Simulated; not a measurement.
What PBE and HSE06 cost for C128H

The system is a supercell of composition C128H with a charge of +1 per cell. A run at the HSE06 level (129 atoms, 1×1×1 shifted k mesh) took 14 s, on one NVIDIA H100 GPU and 4 threads of an AMD EPYC 7R13 (Zen 3), building on an earlier run. Every run below took under a minute.

Cell: 129 atoms, edges of 10.102 Å, angles of 60°, 5.65 Å³ per atom. Single points with forces, run with an electronic-structure code. Settings: no spin polarisation. Each one ran with one NVIDIA H100 GPU and 4 threads of an AMD EPYC 7R13 (Zen 3).

Method  Basis                         k mesh         Gap (eV)  Largest force (eV/Å)  Wall time  Notes
PBE     PAW (an earlier set), 420 eV  2×2×2 shifted  1.96      0.210                 6.6 s      started from an earlier run; also populations and analysis of states
r²SCAN  PAW (an earlier set), 500 eV  2×2×2 shifted  2.23      0.226                 3.7 s
HSE06   PAW (an earlier set), 420 eV  1×1×1 shifted  3.19      0.348                 14 s       started from an earlier run; also populations and analysis of states

No ratio to PBE is drawn for r²SCAN or HSE06, since the runs differ in settings.

Times are wall-clock times, each measured once on a shared host, where other jobs can slow it. Other jobs may have used the GPU too. The program was a development build of December 2026, and later builds may differ in speed. Gaps lie between the cell's highest filled and lowest empty level on the k mesh. The 1×1×1 mesh is coarse, and a denser one would cost more. Results belong to these settings; their convergence is not shown here.
